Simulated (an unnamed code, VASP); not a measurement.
# The cost of calculations on Sn2GeAs4

The system is a crystal of composition Sn2GeAs4. A relaxation of cell and atoms at the r²SCAN+rVV10 level (7 atoms, 4×4×6 k mesh) finished in 45 min in VASP, with 1 MPI rank on an Intel Xeon.

Starting cell: 7 atoms, space group P4/mmm, edges of 6.434, 6.434 and 3.916 Å, angles of 90°, 23.16 Å³ per atom. Relaxation of cell and atoms, run with VASP 6.6.1. Settings: plane waves to 550 eV with PAW (As, Ge_d, Sn_d); a 4×4×6 k mesh; no spin polarisation. r²SCAN+rVV10 took 45 min with 1 MPI rank on an Intel Xeon. Result: relaxed volume 23.54 Å³/atom, no gap.

The time of r²SCAN+rVV10 includes a first relaxation with PBE, which took 11 min.

Starting cell: 7 atoms, space group P1, edges of 6.475, 6.504 and 3.888 Å, angles of 89.5°, 90.6° and 90.2°, 23.39 Å³ per atom. Relaxation of cell and atoms, run with the unnamed code. Further output: fields on a grid. Settings: plane waves to 420 eV with PAW; a 4×4×4 k mesh; no spin polarisation; PBEsol. Result: relaxed volume 25.76 Å³/atom, gap 0.15 eV.

Each step of the r²SCAN+rVV10 run was launched with `mpirun -np 1 vasp_std > vasp.out`.

Each time is the wall time of a single run on a host shared with other jobs, which makes it rough. The unnamed code was a development build of December 2026. Gaps are read on the k mesh, which can miss the band edges. The results hold for the settings shown, and need not be converged.
